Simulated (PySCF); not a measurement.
# What TPSS and TPSSh cost for CeH2

CeH2 has 3 atoms, and is taken here with a charge of +2 and with spin multiplicity 1. A run at the TPSSh level (88 basis functions) needed 2.6 s in PySCF, on 2 threads of an AMD EPYC 9R45 (Zen 5), building on an earlier run. Every run below took under ten seconds.

Neighbour distances: Ce–H 1.87 Å. Single points with forces, run with PySCF 2.14.0. Settings: Ce def2-SVP with ECP28, H def2-SVP (88 functions); density fitting; started from an earlier run. Each one ran with 2 threads of an AMD EPYC 9R45 (Zen 5).
- TPSS: 3.0 s; energy −475.24552 hartree, HOMO–LUMO gap 0.33 eV
- TPSSh: 2.6 s; energy −475.24909 hartree, HOMO–LUMO gap 2.00 eV

No ratio is drawn from the two times, because of a start from an earlier run.

The TPSSh run was launched with `OMP_NUM_THREADS=2 python run.py`.

Each time is the wall time of a single run on a shared host, where other jobs can slow it. The results hold for the settings shown, and need not be converged.
